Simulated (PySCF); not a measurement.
# What B97-2 and PBE0 cost for C8H7FO2

C8H7FO2 (SMILES COc1cccc(C(=O)F)c1) has 18 atoms, and is taken here as neutral and with spin multiplicity 1. An NMR calculation at the PBE0/pcSseg-1 level (222 basis functions) needed 52 s in PySCF, on 1 thread of an Intel Xeon Platinum 8259CL (Cascade Lake). Every run below took under five minutes.

Neighbour distances: C–F 1.34 Å, C–O 1.19 to 1.40 Å, C–C 1.39 to 1.48 Å, C–H 1.09 to 1.10 Å. NMR calculations, run with PySCF 2.14.0 (with in-house routines). Settings: density fitting. Hardware for each run: 1 thread of an Intel Xeon Platinum 8259CL (Cascade Lake).

| Method | Basis | Mean C shielding (ppm) | Mean H shielding (ppm) | HOMO–LUMO gap (eV) | Wall time | Notes |
| --- | --- | --- | --- | --- | --- | --- |
| B97-2 | pcSseg-2 (494 functions) | 53.8 | 25.37 | 4.85 | 3.3 min |  |
| PBE0 | pcSseg-1 (222 functions) | 56.4 | 25.35 | 5.16 | 52 s | also field gradients |

No cost ratio is given, since the runs differ in settings.

Each time is the wall time of a single run on a host shared with other jobs, which makes it rough. Results belong to these settings; their convergence is not shown here.
